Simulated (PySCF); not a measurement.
# What B97-2 and B3LYP cost for C8H18O

C8H18O (SMILES COC(C)(C)CC(C)C) has 27 atoms, and is taken here as neutral and with spin multiplicity 1. A run at the B3LYP/def2-SVP level (216 basis functions) needed 14 s in PySCF, on 1 thread of an AMD EPYC 9R45 (Zen 5). Every run below took under a minute.

Neighbour distances: C–O 1.40 to 1.43 Å, C–C 1.53 to 1.55 Å, C–H 1.09 to 1.10 Å. NMR calculation, computed with PySCF 2.14.0 (with in-house routines). Settings: pcSseg-1 (243 functions); density fitting; continuum solvent, chloroform. B97-2 took 34 s on 1 thread of an AMD EPYC 9R45 (Zen 5). Result: mean C shielding 147.3 ppm, mean H shielding 30.24 ppm, HOMO–LUMO gap 8.47 eV.

The geometry is the same as above. Single point, computed with PySCF 2.14.0 (with in-house routines). Settings: def2-SVP (216 functions); density fitting; continuum solvent, chloroform. B3LYP took 14 s on 1 thread of an AMD EPYC 9R45 (Zen 5). Result: energy −390.62459 hartree, HOMO–LUMO gap 8.28 eV, dipole 1.35 D.

Each time is the wall time of a single run on a shared host, where other jobs can slow it. Results belong to these settings; their convergence is not shown here.
